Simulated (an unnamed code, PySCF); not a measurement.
# C4H7N3: results and run times by method

C4H7N3 (SMILES CCc1cn[nH]n1) has 14 atoms, and is taken here as neutral and with spin multiplicity 1. A TDDFT calculation at the PBE0/def2-SVPD level (196 basis functions) needed 36 s in PySCF, on 1 thread of an Intel Xeon Platinum 8488C (Sapphire Rapids).

Neighbour distances include: N–N 1.31 Å, C–N 1.32 to 1.33 Å, C–C 1.41 to 1.53 Å, N–H 1.01 Å. TDDFT calculations with polarisability, run with PySCF 2.14.0 (with in-house routines). Settings: def2-SVPD (196 functions); density fitting. Hardware for each run: 1 thread of an Intel Xeon Platinum 8488C (Sapphire Rapids).

| Method | Lowest singlet excitation (eV) | HOMO–LUMO gap (eV) | Wall time | Notes |
| --- | --- | --- | --- | --- |
| B97-D | 6.03 | 5.38 | 37 s | 1 singlet |
| PBE0 | 6.40 | 7.52 | 36 s | 6 singlets and 2 triplets |

No cost ratio is given, since the runs differ in settings.

Neighbour distances include: N–N 1.31 Å, C–N 1.32 to 1.33 Å, C–C 1.41 to 1.53 Å, N–H 1.01 Å. Single point, computed with the unnamed code. Settings: def2-SVP (133 functions); no search from other starts. r²SCAN-D4 result: energy −320.44862 hartree.

The r²SCAN-D4/def2-SVP run was launched with `dft run input.yaml --threads 4 --pin off --max-ram 7830MiB --events-out events.jsonl --progress --plain --runs-dir runs`.

Each time is the wall time of a single run on a host shared with other jobs, which makes it rough. The unnamed code was a development build of December 2026. The results hold for the settings shown, and need not be converged.
